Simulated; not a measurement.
# Timings for CH8B2Sn: HF and r²SCAN

CH8B2Sn (SMILES BC[BH][SnH3]) has 12 atoms, and is taken here as neutral and with spin multiplicity 1. A run at the r²SCAN-D4/def2-SVP level (108 basis functions) needed 2.0 s, on 2 threads of an Arm Neoverse V1. Every run below took under ten seconds.

Neighbour distances include: B–Sn 2.19 Å, B–C 1.55 to 1.57 Å, Sn–H 1.66 Å, C–H 1.09 Å. Single points, computed with an electronic-structure code. Each run used 2 threads of an Arm Neoverse V1.
- r²SCAN-D4 (def2-SVP, 108 functions; no search from other starts; core potential): 2.0 s; energy −306.77391 hartree
- HF (STO-3G, 50 functions): 0.42 s; energy −6054.08518 hartree

No ratio is drawn from the two times, since the runs differ in settings.

The r²SCAN-D4/def2-SVP run was launched with `dft run input.yaml --threads 2 --pin off --max-ram 4350MiB --events-out events.jsonl --progress --plain --runs-dir runs`.

Each time is the wall time of a single run on a shared host, where other jobs can slow it. The times of the program are those of a development build of December 2026. Unless noted, its times include a search for a lower state from other starts. The results hold for the settings shown, and need not be converged.
